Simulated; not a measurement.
# How long does CCSD(T) take for InSiO2Cl?

InSiO2Cl (SMILES O=[Si]1[O][In]1[Cl]) has 5 atoms, and is taken here as neutral and with spin multiplicity 1. A run at the CCSD(T)/def2-SVP level (90 basis functions) finished in 24 s, on 1 thread of an AMD EPYC (Zen 3).

Neighbour distances: In–Cl 2.38 Å, In–Si 2.63 Å, In–O 2.49 Å, Si–O 1.54 to 1.58 Å. Single points, run with an electronic-structure code. Settings: core potential. Each one ran with 1 thread of an AMD EPYC (Zen 3).

| Method | Basis | Energy (hartree) | Correlation energy (hartree) | Wall time | Notes |
| --- | --- | --- | --- | --- | --- |
| MP2 | def2-TZVPP (196 functions) | −1088.59565 | −1.05712 | 20 s | 16 frozen orbitals |
| CCSD(T) | def2-SVP (90 functions) | −1087.78319 | −0.72008 | 24 s | 16 frozen orbitals |

No ratio is drawn from the two times, since the runs differ in settings.

The CCSD(T)/def2-SVP run was launched with `dft run input.yaml --threads 1 --pin off --max-ram 2610MiB --events-out events.jsonl --progress --plain --runs-dir runs`.

Each time is the wall time of a single run on a host shared with other jobs, which makes it rough. The program was a development build of December 2026, and later builds may differ in speed. Unless noted, its times include a search for a lower state from other starts. The results hold for the settings shown, and need not be converged.
